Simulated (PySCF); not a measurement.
# The cost of calculations on C5H10F2

C5H10F2 (SMILES CC(F)CC(C)F) has 17 atoms, and is taken here as neutral and with spin multiplicity 1. A run at the PBE0/def2-TZVP level (277 basis functions) needed 19 s in PySCF, on 1 thread of an Arm Neoverse V1. Every run below took under a minute.

Neighbour distances: C–F 1.38 Å, C–C 1.51 to 1.52 Å, C–H 1.10 to 1.11 Å. Single points, run with PySCF 2.14.0 (with in-house routines). Settings: density fitting. Hardware for each run: 1 thread of an Arm Neoverse V1.

| Method | Basis | Energy (hartree) | HOMO–LUMO gap (eV) | Dipole (D) | Wall time | Notes |
| --- | --- | --- | --- | --- | --- | --- |
| TPSS | def2-SVP (148 functions) | −395.99894 | 8.65 | 2.65 | 12 s | continuum solvent, dimethylsulfoxide |
| PBE0 | def2-TZVP (277 functions) | −395.97140 | 10.06 | 2.26 | 19 s |  |

No cost ratio is given, since the runs differ in settings.

Each time is the wall time of a single run on a shared host, where other jobs can slow it. The results hold for the settings shown, and need not be converged.
